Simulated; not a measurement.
Si7F2: results and run times by method

Si7F2 has 9 atoms, and is taken here with a charge of +1 and with spin multiplicity 2. A run at the CCSD(T)/def2-SVP level (154 basis functions) needed 76 s, on 4 threads of an AMD EPYC 7B13 (Zen 3), building on an earlier run. Every run below took under five minutes.

Neighbour distances: Si–Si 2.32 to 2.59 Å, Si–F 1.64 Å. Single points, computed with an electronic-structure code. Settings: unrestricted; no search from other starts. Each run used 4 threads of an AMD EPYC 7B13 (Zen 3).

Method   Basis                      Energy (hartree)  Correlation energy (hartree)  Wall time  Notes
PBE-D4   def2-TZVP (321 functions)  −2224.94818       –                             9.5 s      started from an earlier run
PBE0-D4  def2-TZVP (321 functions)  −2225.09302       –                             36 s
CCSD(T)  def2-SVP (154 functions)   −2221.39364       −1.10283                      76 s       37 frozen orbitals; started from an earlier run

No ratio to PBE-D4/def2-TZVP is drawn for PBE0-D4/def2-TZVP or CCSD(T)/def2-SVP, since the runs differ in settings. ⟨S²⟩ of the unrestricted determinant reaches 0.91, against 0.75 for a pure spin state.

The CCSD(T)/def2-SVP run was launched with:
    dft run in.yaml --threads 4 --pin off --events-out ev --progress --plain --max-ram 4787MiB

Each time is the wall time of a single run on a host shared with other jobs, which makes it rough. The program was a development build of December 2026, and later builds may differ in speed. Results belong to these settings; their convergence is not shown here.
